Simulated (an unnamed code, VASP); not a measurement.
# The cost of calculations on LiCdI3

The system is a crystal of composition LiCdI3. A relaxation of cell and atoms at the r²SCAN+rVV10 level (10 atoms, 6×6×6 k mesh) needed 3.9 min in the unnamed code, on 4 threads of an Arm Neoverse V1.

Starting cell: 10 atoms, space group P6_3/mmc, edges of 7.935, 7.935 and 7.076 Å, angles of 90°, 90° and 120°, 38.58 Å³ per atom. Relaxation of cell and atoms, computed with the unnamed code. Further output: fields on a grid. Settings: plane waves to 500 eV with PAW; a 6×6×6 k mesh; no spin polarisation. r²SCAN+rVV10 took 3.9 min on 4 threads of an Arm Neoverse V1. Result: relaxed volume 39.77 Å³/atom, gap 1.86 eV.

The cell is the same as at the start above. Single point with forces and stress, run with VASP 6.6.1. Settings: plane waves to 750 eV with PAW (Cd, I, Li_sv); a 6×6×6 k mesh; no spin polarisation; PBEsol. Result: gap 1.31 eV, pressure 0.1 GPa, largest force 0.028 eV/Å.

The r²SCAN+rVV10 run was launched with `dft run input.yaml --threads 4 --pin off --max-ram 4608MiB --backend cpu --events-out ev --progress --plain --runs-dir out`.

Each time is the wall time of a single run on a host shared with other jobs, which makes it rough. The times of the unnamed code are those of a development build of December 2026. Gaps are read on the k mesh, which can miss the band edges. Results belong to these settings; their convergence is not shown here.
